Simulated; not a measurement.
# The cost of calculations on Cs2NaYCl6

The system is a crystal of composition Cs2NaYCl6. A run at the r²SCAN level (10 atoms, 4×4×4 k mesh) finished in 14 s, on 2 threads of an Intel Xeon Platinum 8259CL (Cascade Lake). Every run below took under five minutes.

Cell: 10 atoms, space group Fm-3m, edges of 7.601 Å, angles of 60°, 31.05 Å³ per atom. Single points with forces, stress and bands on a path, run with an electronic-structure code. Settings: a 4×4×4 k mesh; no spin polarisation. Hardware for each run: 2 threads of an Intel Xeon Platinum 8259CL (Cascade Lake).

| Method | Basis | Gap (eV) | Pressure (GPa) | Largest force (eV/Å) | Wall time |
| --- | --- | --- | --- | --- | --- |
| PBE | PAW, 420 eV | 5.09 | 0.8 | 0.028 | 5.7 s |
| r²SCAN | PAW, 500 eV | 5.63 | 0.0 | 0.000 | 14 s |

No ratio is drawn from the two times, since the runs differ in settings.

Starting cell: 10 atoms, space group Fm-3m, edges of 7.711 Å, angles of 60°, 32.42 Å³ per atom. Relaxation of cell and atoms, run with an electronic-structure code. Further output: DOS, Bader charges, populations and fields on a grid. Settings: plane waves to 500 eV with PAW; a 4×4×4 k mesh; no spin polarisation; started from an earlier run. r²SCAN took 90 s on 2 threads of an Arm Neoverse V1. Result: relaxed volume 31.05 Å³/atom, gap 5.63 eV.

The r²SCAN (single point) run was launched with `dft run input.yaml --threads 2 --pin off --max-ram 3686MiB --backend cpu --events-out ev --progress --plain --runs-dir out`.

Each time is the wall time of a single run on a host shared with other jobs, which makes it rough. The times of the program are those of a development build of December 2026. Gaps are read on the k mesh, which can miss the band edges. Results belong to these settings; their convergence is not shown here.
